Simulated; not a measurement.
# Timings for CH9B2GaSi: PBE, CCSD(T) and more

CH9B2GaSi has 14 atoms, and is taken here with a charge of +1 and with spin multiplicity 2. A run at the CCSD(T)/def2-TZVPP level (309 basis functions) needed 25 s, on one NVIDIA H100 GPU and 2 threads of an AMD EPYC 7R13 (Zen 3). Every run below took under a minute.

Neighbour distances include: Ga–B 2.17 to 2.42 Å, Si–C 1.90 Å, B–C 1.51 Å, B–B 1.54 Å. Single points, run with an electronic-structure code. Settings: unrestricted. Hardware for each run: one NVIDIA H100 GPU and 2 threads of an AMD EPYC 7R13 (Zen 3).

| Method | Basis | Energy (hartree) | Correlation energy (hartree) | Wall time | Notes |
| --- | --- | --- | --- | --- | --- |
| PBE-D4 | def2-TZVPP (309 functions) | −2306.65146 | – | 8.0 s |  |
| r²SCAN-D4 | def2-TZVPP (309 functions) | −2307.14417 | – | 9.0 s |  |
| B3LYP-D4 | def2-TZVPP (309 functions) | −2307.34500 | – | 9.6 s |  |
| PBE0-D4 | def2-TZVPP (309 functions) | −2306.74314 | – | 6.0 s |  |
| ωB97M-V | def2-TZVPP (309 functions) | −2307.03841 | – | 11 s |  |
| B2PLYP | def2-TZVPP (309 functions) | −2306.64604 | – | 14 s | 17 frozen orbitals |
| MP2 | def2-QZVPP (600 functions) | −2305.39788 | −0.98826 | 15 s | 17 frozen orbitals |
| CCSD(T) | def2-TZVPP (309 functions) | −2305.16044 | −0.80516 | 25 s | 17 frozen orbitals |

No ratio to PBE-D4/def2-TZVPP is drawn for the higher levels, because of different settings or searches for a lower state. A busy host probably lengthened several of these runs.

The CCSD(T)/def2-TZVPP run was launched with `dft run in.yaml --threads 2 --pin off --events-out ev --progress --plain --max-ram 32768MiB --backend cuda --devices 0, --max-vram 18GiB`.

Each time is the wall time of a single run on a shared host, where other jobs can slow it. Other jobs may have used the GPU too. The times of the program are those of a development build of December 2026. Unless noted, its times include a search for a lower state from other starts. Results belong to these settings; their convergence is not shown here.
